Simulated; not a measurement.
# How long does PBE0 take for C16H17O3PS3?

C16H17O3PS3 (SMILES O=P(O)(O)CCCCc1ccc(-c2ccc(-c3cccs3)s2)s1) has 40 atoms, and is taken here as neutral and with spin multiplicity 3, which need not be its ground state. A run at the PBE0-D4/def2-TZVP level (839 basis functions) took 23 s, on one NVIDIA H100 GPU and 2 threads of an AMD EPYC 7R13 (Zen 3). Every run below took under a minute.

Neighbour distances include: P–O 1.49 to 1.63 Å, C–S 1.72 to 1.75 Å, C–P 1.80 Å, C–C 1.38 to 1.54 Å. Single points, computed with an electronic-structure code. Settings: def2-TZVP (839 functions); unrestricted; no search from other starts; density fitting. Each run used one NVIDIA H100 GPU and 2 threads of an AMD EPYC 7R13 (Zen 3).

| Method | Energy (hartree) | Wall time | Notes |
| --- | --- | --- | --- |
| PBE-D4 | −2380.31281 | 12 s | started from an earlier run |
| PBE0-D4 | −2380.47536 | 23 s |  |

No cost ratio is given, since the runs differ in settings.

The PBE0-D4 run was launched with `dft run in.yaml --threads 2 --pin off --events-out ev --progress --plain --max-ram 32768MiB --backend cuda --devices 0, --max-vram 18GiB`.

Each time is the wall time of a single run on a shared host, where other jobs can slow it. Other jobs may have used the GPU too. The program was a development build of December 2026, and later builds may differ in speed. Results belong to these settings; their convergence is not shown here.
